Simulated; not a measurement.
How long does CCSD(T) take for SiH5S2?

SiH5S2 (SMILES [SiH3]S[SH2+]) has 8 atoms, and is taken here with a charge of +1 and with spin multiplicity 1. A run at the CCSD(T)/def2-TZVPP level (196 basis functions) needed 33 s, on 2 threads of an Arm Neoverse V2.

Neighbour distances: S–S 2.05 Å, Si–S 2.22 Å, S–H 1.36 Å, Si–H 1.48 Å. Single points, run with an electronic-structure code. Settings: def2-TZVPP (196 functions). Hardware for each run: 2 threads of an Arm Neoverse V2.

Method     Energy (hartree)  Correlation energy (hartree)  HOMO–LUMO gap (eV)  Wall time  Notes
PBE-D4     −1088.13980       –                             –                   1.8 s
r²SCAN-D4  −1088.54940       –                             –                   3.7 s
B3LYP-D4   −1088.70181       –                             –                   2.3 s
PBE0-D4    −1088.23401       –                             6.02                2.6 s
ωB97M-V    −1088.55101       –                             –                   8.0 s
CCSD(T)    −1087.23397       −0.55644                      –                   33 s       15 frozen orbitals

On like hardware and at like settings, r²SCAN-D4 took about 2.1 times as long as PBE-D4, ωB97M-V about 4.6 times and CCSD(T) about 19 times.

The CCSD(T) run was launched with:
    dft run in.yaml --threads 2 --pin off --events-out ev --progress --plain --max-ram 4352MiB

Each time is the wall time of a single run on a host shared with other jobs, which makes it rough. The times of the program are those of a development build of December 2026. Unless noted, its times include a search for a lower state from other starts. The results hold for the settings shown, and need not be converged.
